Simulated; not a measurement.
# What PBE and CCSD(T) cost for LiSiH3O2

LiSiH3O2 has 7 atoms, and is taken here as neutral and with spin multiplicity 1. A run at the CCSD(T)/def2-TZVPP level (165 basis functions) needed 29 s, on 2 threads of an Arm Neoverse V2.

Neighbour distances: Si–O 1.64 Å, Li–O 1.63 Å, Si–H 1.55 Å, O–H 0.96 to 0.98 Å. No bond of normal length joins LiSiHO and H2O, which come within 2.01 Å. Single points, computed with an electronic-structure code. Settings: def2-TZVPP (165 functions). Each run used 2 threads of an Arm Neoverse V2.
- PBE-D4: 1.6 s; energy −449.05661 hartree
- r²SCAN-D4: 2.9 s; energy −449.27647 hartree
- B3LYP-D4: 2.1 s; energy −449.42460 hartree
- PBE0-D4: 2.0 s; energy −449.08107 hartree, HOMO–LUMO gap 2.89 eV
- ωB97M-V: 8.0 s; energy −449.31308 hartree
- CCSD(T) (7 frozen orbitals): 29 s; energy −448.66736 hartree, correlation energy −0.70315 hartree

At the same numerical settings on the same kind of machine, r²SCAN-D4 took about 1.8 times as long as PBE-D4, ωB97M-V about 5.0 times and CCSD(T) about 18 times.

The CCSD(T) run was launched with `dft run in.yaml --threads 2 --pin off --events-out ev --progress --plain --max-ram 4352MiB`.

Each time is the wall time of a single run on a host shared with other jobs, which makes it rough. The program was a development build of December 2026, and later builds may differ in speed. Unless noted, its times include a search for a lower state from other starts. The results hold for the settings shown, and need not be converged.
